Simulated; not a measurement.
# C5H8O2: results and run times by method

C5H8O2 (SMILES C=C(O)C(=C)OC) has 15 atoms, and is taken here as neutral and with spin multiplicity 1. A run at the CCSD(T)/def2-SVP level (138 basis functions) needed 36 s, on 2 threads of an Intel Xeon Platinum 8488C (Sapphire Rapids). Every run below took under a minute.

Neighbour distances: C–O 1.36 to 1.41 Å, C–C 1.34 to 1.48 Å, O–H 0.97 Å, C–H 1.09 to 1.11 Å. Single points, run with an electronic-structure code. Each run used 2 threads of an Intel Xeon Platinum 8488C (Sapphire Rapids).
- MP2 (def2-TZVPP, 329 functions; 7 frozen orbitals): 15 s; energy −345.09479 hartree, correlation energy −1.29057 hartree
- CCSD(T) (def2-SVP, 138 functions; 7 frozen orbitals): 36 s; energy −344.53985 hartree, correlation energy −1.13368 hartree

No ratio is drawn from the two times, since the runs differ in settings.

Another geometry was used too. Neighbour distances: C–O 1.36 to 1.40 Å, C–C 1.33 to 1.48 Å, O–H 0.97 Å, C–H 1.07 to 1.09 Å. Single point, run with an electronic-structure code. Settings: def2-SVP (138 functions); no search from other starts. r²SCAN-D4 took 1.8 s on 2 threads of an Intel Xeon Platinum 8488C (Sapphire Rapids). Result: energy −345.28769 hartree, HOMO–LUMO gap 3.87 eV.

The CCSD(T)/def2-SVP run was launched with `dft run input.yaml --threads 2 --pin off --max-ram 5220MiB --events-out events.jsonl --progress --plain --runs-dir runs`.

Each time is the wall time of a single run on a host shared with other jobs, which makes it rough. The times of the program are those of a development build of December 2026. Unless noted, its times include a search for a lower state from other starts. The results hold for the settings shown, and need not be converged.
